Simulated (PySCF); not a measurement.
C13H10F2N2 at 3 levels of theory: results, times and hardware

C13H10F2N2 (SMILES Fc1ccc(N=CNc2ccc(F)cc2)cc1) has 27 atoms, and is taken here as neutral and with spin multiplicity 1. An NMR calculation at the B3LYP/pcSseg-1 level (339 basis functions) finished in 2.6 min in PySCF, on 1 thread of an Intel Xeon Platinum 8375C (Ice Lake).

Neighbour distances include: C–F 1.35 Å, C–N 1.26 to 1.39 Å, C–C 1.38 to 1.40 Å, N–H 1.01 Å. NMR calculations, computed with PySCF 2.14.0 (with in-house routines). Settings: pcSseg-1 (339 functions); density fitting. Hardware for each run: 1 thread of an Intel Xeon Platinum 8375C (Ice Lake).

Method  Mean C shielding (ppm)  Mean H shielding (ppm)  HOMO–LUMO gap (eV)  Wall time
PBE     50.0                    24.45                   3.61                3.2 min
B3LYP   46.0                    24.60                   5.20                2.6 min
PBE0    51.7                    24.37                   5.60                2.3 min

At the same numerical settings on the same kind of machine, B3LYP took about 0.83 times as long as PBE. A ratio under one can come from fewer iterations or a quieter host. No ratio to PBE is drawn for PBE0, because of possibly different loads on the hosts.

Each time is the wall time of a single run on a host shared with other jobs, which makes it rough. Results belong to these settings; their convergence is not shown here.
